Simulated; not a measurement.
# Timings for C2H10B2S: HF and r²SCAN

C2H10B2S has 15 atoms, and is taken here as neutral and with spin multiplicity 1. A run at the r²SCAN-D4/def2-SVP level (124 basis functions) took 3.6 s, on 2 threads of an AMD EPYC 7R43 (Zen 3). Every run below took under ten seconds.

Neighbour distances include: C–S 1.85 Å, B–S 1.97 Å, C–C 1.52 Å, B–C 1.63 Å. Single points, computed with an electronic-structure code. Each run used 2 threads of an AMD EPYC 7R43 (Zen 3).

| Method | Basis | Energy (hartree) | Wall time | Notes |
| --- | --- | --- | --- | --- |
| r²SCAN-D4 | def2-SVP (124 functions) | −529.74797 | 3.6 s | no search from other starts |
| HF | STO-3G (39 functions) | −522.54080 | 0.49 s |  |

No cost ratio is given, since the runs differ in settings.

The r²SCAN-D4/def2-SVP run was launched with `dft run input.yaml --threads 2 --pin off --max-ram 4350MiB --events-out events.jsonl --progress --plain --runs-dir runs`.

Times are wall-clock times, each measured once on a host shared with other jobs, which makes it rough. The times of the program are those of a development build of December 2026. Unless noted, its times include a search for a lower state from other starts. The results hold for the settings shown, and need not be converged.
